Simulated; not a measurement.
# CH8SeSi2: results and run times by method

CH8SeSi2 (SMILES [SiH3]C[Se][SiH3]) has 12 atoms, and is taken here as neutral and with spin multiplicity 1. A run at the CCSD(T)/def2-TZVPP level (275 basis functions) needed 3.4 min, on 4 threads of an AMD EPYC 7B13 (Zen 3).

Neighbour distances include: Si–Se 2.27 Å, C–Se 1.97 Å, Si–C 1.88 Å, Si–H 1.48 to 1.49 Å. Single points, run with an electronic-structure code. Each one ran with 4 threads of an AMD EPYC 7B13 (Zen 3).

| Method | Basis | Energy (hartree) | Correlation energy (hartree) | HOMO–LUMO gap (eV) | Dipole (D) | Wall time | Notes |
| --- | --- | --- | --- | --- | --- | --- | --- |
| PBE-D4 | def2-TZVPP (275 functions) | −3022.77843 | – | 4.24 | 1.02 | 2.7 s | also forces |
| r²SCAN-D4 | def2-TZVPP (275 functions) | −3023.41025 | – | 4.73 | 1.12 | 4.3 s | also forces |
| PBE0-D4 | def2-TZVPP (275 functions) | −3022.92661 | – | 6.20 | – | 4.4 s |  |
| ωB97M-V | def2-TZVPP (275 functions) | −3023.28155 | – | 10.07 | 1.08 | 14 s | also forces |
| ωB97X-V | def2-TZVPP (275 functions) | −3023.17962 | – | 10.47 | – | 9.5 s |  |
| B2PLYP | def2-TZVPP (275 functions) | −3022.83432 | – | – | – | 7.0 s | 20 frozen orbitals |
| MP2 | def2-QZVPP (526 functions) | −3021.39655 | −1.04308 | – | – | 32 s | 20 frozen orbitals |
| CCSD(T) | def2-TZVPP (275 functions) | −3021.08153 | −0.79544 | – | – | 3.4 min | 20 frozen orbitals |

On like hardware and at like settings, r²SCAN-D4/def2-TZVPP took about 1.6 times as long as PBE-D4/def2-TZVPP, and ωB97M-V/def2-TZVPP about 5.1 times. No ratio to PBE-D4/def2-TZVPP is drawn for the other higher levels, since the runs differ in settings.

The CCSD(T)/def2-TZVPP run was launched with `dft run in.yaml --threads 4 --pin off --events-out ev --progress --plain --max-ram 10444MiB`.

Times are wall-clock times, each measured once on a host shared with other jobs, which makes it rough. The program was a development build of December 2026, and later builds may differ in speed. Unless noted, its times include a search for a lower state from other starts. The results hold for the settings shown, and need not be converged.
